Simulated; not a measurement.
# The cost of calculations on In2NH4O

In2NH4O has 8 atoms, and is taken here as neutral and with spin multiplicity 2. A run at the r²SCAN-D4/def2-SVP level (100 basis functions) took 3.0 s, on 2 threads of an Intel Xeon Platinum 8488C (Sapphire Rapids). Every run below took under a minute.

Neighbour distances: In–O 1.96 to 2.08 Å, N–H 1.01 to 1.02 Å. No bond of normal length joins In2O, NH3 and H, which come within 2.17 Å. Single points, computed with an electronic-structure code. Settings: unrestricted. Hardware for each run: 2 threads of an Intel Xeon Platinum 8488C (Sapphire Rapids).
- r²SCAN-D4 (def2-SVP, 100 functions; no search from other starts; core potential): 3.0 s; energy −512.63023 hartree
- HF (STO-3G, 68 functions): 13 s; energy −11495.54305 hartree

No cost ratio is given, since the runs differ in settings.

The r²SCAN-D4/def2-SVP run was launched with `dft run input.yaml --threads 2 --pin off --max-ram 4350MiB --events-out events.jsonl --progress --plain --runs-dir runs`.

Each time is the wall time of a single run on a host shared with other jobs, which makes it rough. The program was a development build of December 2026, and later builds may differ in speed. Unless noted, its times include a search for a lower state from other starts. The results hold for the settings shown, and need not be converged.
